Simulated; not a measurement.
# The cost of calculations on CH3NaSSi

CH3NaSSi has 7 atoms, and is taken here as neutral and with spin multiplicity 1. A run at the CCSD(T)/def2-TZVPP level (189 basis functions) finished in 18 s, on 2 threads of an AMD EPYC 9R45 (Zen 5). Every run below took under a minute.

Neighbour distances include: Na–Si 2.95 Å, C–S 1.69 Å, Si–C 1.72 Å, Na–C 2.28 Å. Single points, computed with an electronic-structure code. Settings: def2-TZVPP (189 functions). Hardware for each run: 2 threads of an AMD EPYC 9R45 (Zen 5).

| Method | Energy (hartree) | Correlation energy (hartree) | HOMO–LUMO gap (eV) | Wall time | Notes |
| --- | --- | --- | --- | --- | --- |
| PBE-D4 | −889.37425 | – | – | 0.90 s |  |
| r²SCAN-D4 | −889.74970 | – | – | 1.8 s |  |
| B3LYP-D4 | −889.91747 | – | – | 1.2 s |  |
| PBE0-D4 | −889.44550 | – | 3.07 | 1.4 s |  |
| ωB97M-V | −889.77112 | – | – | 3.8 s |  |
| CCSD(T) | −888.59210 | −0.71291 | – | 18 s | 12 frozen orbitals |

On like hardware and at like settings, ωB97M-V took about 2.2 times as long as r²SCAN-D4, and CCSD(T) about 10 times.

The CCSD(T) run was launched with `dft run in.yaml --threads 2 --pin off --events-out ev --progress --plain --max-ram 4352MiB`.

Times are wall-clock times, each measured once on a shared host, where other jobs can slow it. The program was a development build of December 2026, and later builds may differ in speed. Unless noted, its times include a search for a lower state from other starts. The results hold for the settings shown, and need not be converged.
